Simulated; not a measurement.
# CH6ClFSi2: results and run times by method

CH6ClFSi2 has 11 atoms, and is taken here with a charge of −1 and with spin multiplicity 2. A run at the PBE0-D4/cc-pVTZ level (246 basis functions) took 31 s, on 4 threads of an Intel Xeon Platinum 8375C (Ice Lake). Every run below took under a minute.

Neighbour distances include: Si–Cl 2.06 Å, Si–Si 2.34 Å, Si–F 1.60 Å, Si–C 1.85 Å. Single points, run with an electronic-structure code. Settings: unrestricted. Each run used 4 threads of an Intel Xeon Platinum 8375C (Ice Lake).

| Method | Basis | Energy (hartree) | Wall time | Notes |
| --- | --- | --- | --- | --- |
| PBEsol | aug-pcseg-2 (380 functions) | −1178.10279 | 49 s | no search from other starts |
| PBE0-D4 | cc-pVTZ (246 functions) | −1180.38173 | 31 s | also forces |

No cost ratio is given, since the runs differ in settings.

The PBE0-D4/cc-pVTZ run was launched with `dft run in.yaml --threads 4 --pin off --events-out ev --progress --plain --max-ram 10444MiB`.

Each time is the wall time of a single run on a shared host, where other jobs can slow it. The times of the program are those of a development build of December 2026. Unless noted, its times include a search for a lower state from other starts. Results belong to these settings; their convergence is not shown here.
